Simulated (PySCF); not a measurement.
# What B97-D and PBE0 cost for C6H8Si2

C6H8Si2 (SMILES C#C[SiH2]C#C[SiH2]C=C) has 16 atoms, and is taken here as neutral and with spin multiplicity 1. An NMR calculation at the PBE0/pcSseg-1 level (190 basis functions) took 33 s in PySCF, on 1 thread of an Arm Neoverse V2.

Neighbour distances: Si–C 1.85 to 1.88 Å, C–C 1.20 to 1.32 Å, Si–H 1.47 Å, C–H 1.05 to 1.08 Å. NMR calculations, run with PySCF 2.14.0 (with in-house routines). Settings: pcSseg-1 (190 functions); density fitting. Each run used 1 thread of an Arm Neoverse V2.

| Method | Mean C shielding (ppm) | Mean H shielding (ppm) | HOMO–LUMO gap (eV) | Wall time | Notes |
| --- | --- | --- | --- | --- | --- |
| B97-D | 72.4 | 26.95 | 5.21 | 37 s |  |
| PBE0 | 70.0 | 26.72 | 7.25 | 33 s | also field gradients and fields on a grid |

No ratio is drawn from the two times, since the runs differ in settings.

Each time is the wall time of a single run on a shared host, where other jobs can slow it. The results hold for the settings shown, and need not be converged.
